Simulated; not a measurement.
# How long does CCSD(T) take for AlBNH?

AlBNH (SMILES B=[N][Al]) has 4 atoms, and is taken here as neutral and with spin multiplicity 1. A run at the CCSD(T)/def2-TZVPP level (118 basis functions) finished in 4.8 s, on 1 thread of an Intel Xeon Platinum 8488C (Sapphire Rapids). Every run below took under ten seconds.

Neighbour distances: Al–N 1.80 Å, B–N 1.26 Å, B–H 1.17 Å. Single points, run with an electronic-structure code. Each one ran with 1 thread of an Intel Xeon Platinum 8488C (Sapphire Rapids).

| Method | Basis | Energy (hartree) | Correlation energy (hartree) | HOMO–LUMO gap (eV) | Dipole (D) | Wall time | Notes |
| --- | --- | --- | --- | --- | --- | --- | --- |
| PBE0 | def2-TZVPD (126 functions) | −322.47472 | – | 5.05 | 1.46 | 2.5 s | also forces |
| CCSD(T) | def2-TZVPP (118 functions) | −322.08344 | −0.37597 | – | – | 4.8 s | 7 frozen orbitals |

No ratio is drawn from the two times, since the runs differ in settings.

Another geometry was used too. Neighbour distances: Al–N 1.79 Å, B–N 1.27 Å, B–H 1.14 Å. Single point, computed with an electronic-structure code. Settings: def2-SVP (51 functions); no search from other starts. r²SCAN-D4 took 0.70 s on 1 thread of an Intel Xeon Platinum 8488C (Sapphire Rapids). Result: energy −322.43588 hartree, HOMO–LUMO gap 3.62 eV.

The CCSD(T)/def2-TZVPP run was launched with `dft run input.yaml --threads 1 --pin off --max-ram 2610MiB --events-out events.jsonl --progress --plain --runs-dir runs`.

Each time is the wall time of a single run on a host shared with other jobs, which makes it rough. The times of the program are those of a development build of December 2026. Unless noted, its times include a search for a lower state from other starts. The results hold for the settings shown, and need not be converged.
